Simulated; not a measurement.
# CH2Al2: results and run times by method

CH2Al2 (SMILES [CH2]1[Al][Al+]1) has 5 atoms, and is taken here with a charge of +1 and with spin multiplicity 2. A run at the r²SCAN-D4/def2-SVP level (60 basis functions) took 2.0 s, on 1 thread of an Intel Xeon Platinum 8488C (Sapphire Rapids). Every run below took under ten seconds.

Neighbour distances: Al–Al 2.80 Å, Al–C 2.00 Å, C–H 1.11 Å. Single points, computed with an electronic-structure code. Settings: unrestricted. Each one ran with 1 thread of an Intel Xeon Platinum 8488C (Sapphire Rapids).

| Method | Basis | Energy (hartree) | Wall time | Notes |
| --- | --- | --- | --- | --- |
| r²SCAN-D4 | def2-SVP (60 functions) | −523.57068 | 2.0 s | no search from other starts |
| HF | STO-3G (25 functions) | −516.40213 | 0.18 s |  |

No ratio is drawn from the two times, since the runs differ in settings.

The r²SCAN-D4/def2-SVP run was launched with `dft run input.yaml --threads 1 --pin off --max-ram 2610MiB --events-out events.jsonl --progress --plain --runs-dir runs`.

Each time is the wall time of a single run on a host shared with other jobs, which makes it rough. The program was a development build of December 2026, and later builds may differ in speed. Unless noted, its times include a search for a lower state from other starts. Results belong to these settings; their convergence is not shown here.
